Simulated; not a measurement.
The cost of calculations on CH9FSi2

CH9FSi2 has 13 atoms, and is taken here as neutral and with spin multiplicity 1. A run at the CCSD(T)/def2-TZVPP level (272 basis functions) finished in 1.7 min, on 8 threads of an Arm Neoverse V1. Every run below took under five minutes.

Neighbour distances include: Si–Si 2.58 Å, Si–F 1.99 Å, Si–C 1.86 Å, Si–H 1.48 to 1.51 Å. No bond of normal length joins CH8FSi2 and H, which come within 1.19 Å. The geometry comes from a search for a transition state. Single points, run with an electronic-structure code. Hardware for each run: 8 threads of an Arm Neoverse V1.

Method     Basis                       Energy (hartree)  Correlation energy (hartree)  HOMO–LUMO gap (eV)  Wall time  Notes
LDA        def2-TZVPP (272 functions)  −718.98074        –                             –                   0.95 s
PBE-D4     def2-TZVPP (272 functions)  −721.91963        –                             –                   1.4 s
B97M-V     def2-TZVPP (272 functions)  −722.18747        –                             –                   6.0 s
r²SCAN-D4  def2-TZVPP (272 functions)  −722.25343        –                             –                   2.9 s
HF         STO-3G (37 functions)       −711.70194        –                             –                   0.10 s
B3LYP-D4   def2-TZVPP (272 functions)  −722.43906        –                             –                   1.9 s
PBE0-D4    def2-TZVPP (272 functions)  −721.98313        –                             7.00                2.2 s
ωB97M-V    def2-TZVPP (272 functions)  −722.25194        –                             –                   6.0 s
PBE-QIDH   def2-TZVPP (272 functions)  −721.78569        –                             –                   3.9 s      12 frozen orbitals
MP2        def2-QZVPP (524 functions)  −721.22865        −0.79901                      –                   16 s       12 frozen orbitals
RPA@PBE    def2-TZVPP (272 functions)  −721.63273        −1.29318                      –                   3.8 s      12 frozen orbitals
CCSD(T)    def2-TZVPP (272 functions)  −721.22934        −0.82466                      –                   1.7 min    12 frozen orbitals

With matching settings and hardware, PBE-QIDH/def2-TZVPP took about 2.8 times as long as PBE-D4/def2-TZVPP, RPA@PBE/def2-TZVPP about 2.7 times and CCSD(T)/def2-TZVPP about 73 times. No ratio to PBE-D4/def2-TZVPP is drawn for MP2/def2-QZVPP, since the runs differ in settings.

The CCSD(T)/def2-TZVPP run was launched with:
    dft run in.yaml --threads 8 --pin off --events-out ev --progress --plain --max-ram 19148MiB

Times are wall-clock times, each measured once on a shared host, where other jobs can slow it. The program was a development build of December 2026, and later builds may differ in speed. Unless noted, its times include a search for a lower state from other starts. The results hold for the settings shown, and need not be converged.
